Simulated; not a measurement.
# What HF and r²SCAN cost for C3H9AlOS

C3H9AlOS (SMILES C[O][Al]([CH3])[CH2]S) has 15 atoms, and is taken here as neutral and with spin multiplicity 1. A run at the r²SCAN-D4/def2-SVP level (137 basis functions) needed 5.1 s, on 2 threads of an Intel Xeon at 2.5 GHz (Skylake/Cascade Lake).

Neighbour distances include: C–S 1.84 Å, Al–O 1.65 Å, Al–C 1.99 to 2.02 Å, C–O 1.40 Å. Single points, run with an electronic-structure code. Each run used 2 threads of an Intel Xeon at 2.5 GHz (Skylake/Cascade Lake).
- r²SCAN-D4 (def2-SVP, 137 functions; no search from other starts): 5.1 s; energy −835.10997 hartree, HOMO–LUMO gap 4.45 eV
- HF (STO-3G, 47 functions): 0.72 s; energy −823.53376 hartree

No ratio is drawn from the two times, since the runs differ in settings.

The r²SCAN-D4/def2-SVP run was launched with `dft run input.yaml --threads 2 --pin off --max-ram 5220MiB --events-out events.jsonl --progress --plain --runs-dir runs`.

Times are wall-clock times, each measured once on a shared host, where other jobs can slow it. The program was a development build of December 2026, and later builds may differ in speed. Unless noted, its times include a search for a lower state from other starts. The results hold for the settings shown, and need not be converged.
